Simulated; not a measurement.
Timings for CH5ClOSSi: PBE, CCSD(T) and more

CH5ClOSSi (SMILES O[SiH](S)CCl) has 10 atoms, and is taken here as neutral and with spin multiplicity 1. A run at the CCSD(T)/def2-TZVPP level (258 basis functions) took 2.4 min, on 4 threads of an AMD EPYC 7R43 (Zen 3). Every run below took under five minutes.

Neighbour distances include: Si–S 2.13 Å, C–Cl 1.79 Å, Si–O 1.64 Å, Si–C 1.88 Å. Single points, run with an electronic-structure code. Hardware for each run: 4 threads of an AMD EPYC 7R43 (Zen 3).

Method     Basis                       Energy (hartree)  Correlation energy (hartree)  HOMO–LUMO gap (eV)  Dipole (D)  Wall time  Notes
PBE-D4     def2-TZVPP (258 functions)  −1263.76357       –                             5.37                0.90        2.3 s      also forces
r²SCAN-D4  def2-TZVPP (258 functions)  −1264.25950       –                             5.97                1.02        4.5 s      also forces
PBE0-D4    def2-TZVPP (258 functions)  −1263.86819       –                             7.63                –           3.5 s
ωB97M-V    def2-TZVPP (258 functions)  −1264.29214       –                             11.70               0.97        12 s       also forces
ωB97X-V    def2-TZVPP (258 functions)  −1264.19086       –                             12.15               –           7.5 s
B2PLYP     def2-TZVPP (258 functions)  −1263.93716       –                             –                   –           6.0 s      17 frozen orbitals
MP2        def2-QZVPP (474 functions)  −1262.80101       −0.97806                      –                   –           21 s       17 frozen orbitals
CCSD(T)    def2-TZVPP (258 functions)  −1262.77999       −0.99576                      –                   –           2.4 min    17 frozen orbitals

With matching settings and hardware, r²SCAN-D4/def2-TZVPP took about 2.0 times as long as PBE-D4/def2-TZVPP, and ωB97M-V/def2-TZVPP about 5.0 times. No ratio to PBE-D4/def2-TZVPP is drawn for the other higher levels, since the runs differ in settings.

The CCSD(T)/def2-TZVPP run was launched with:
    dft run in.yaml --threads 4 --pin off --events-out ev --progress --plain --max-ram 10444MiB

Each time is the wall time of a single run on a host shared with other jobs, which makes it rough. The program was a development build of December 2026, and later builds may differ in speed. Unless noted, its times include a search for a lower state from other starts. The results hold for the settings shown, and need not be converged.
